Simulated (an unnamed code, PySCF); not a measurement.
# C4H5Cl: results and run times by method

C4H5Cl (SMILES ClC=C1CC1) has 10 atoms, and is taken here as neutral and with spin multiplicity 1.

Neighbour distances: C–Cl 1.74 Å, C–C 1.31 to 1.51 Å, C–H 1.08 Å. Single points, run with the unnamed code. Hardware for each run: 2 threads of an Intel Xeon at 2.7 GHz.

| Method | Basis | Energy (hartree) | Wall time | Notes |
| --- | --- | --- | --- | --- |
| r²SCAN-D4 | def2-SVP (99 functions) | −615.17912 | 1.2 s | no search from other starts |
| HF | STO-3G (34 functions) | −607.01469 | 0.28 s |  |

No ratio is drawn from the two times, since the runs differ in settings.

Another geometry was used too. Neighbour distances: C–Cl 1.69 Å, C–C 1.31 to 1.55 Å, C–H 1.09 to 1.15 Å. TDDFT calculation with polarisability, run with PySCF 2.14.0 (with in-house routines). Settings: def2-SVPD (147 functions); density fitting; CAM-B3LYP (5 singlets and 2 triplets). Result: lowest singlet excitation 6.55 eV, HOMO–LUMO gap 9.37 eV.

The r²SCAN-D4/def2-SVP run was launched with `dft run input.yaml --threads 2 --pin off --max-ram 4350MiB --events-out events.jsonl --progress --plain --runs-dir runs`.

Times are wall-clock times, each measured once on a shared host, where other jobs can slow it. The times of the unnamed code are those of a development build of December 2026. Unless noted, its times include a search for a lower state from other starts. The results hold for the settings shown, and need not be converged.
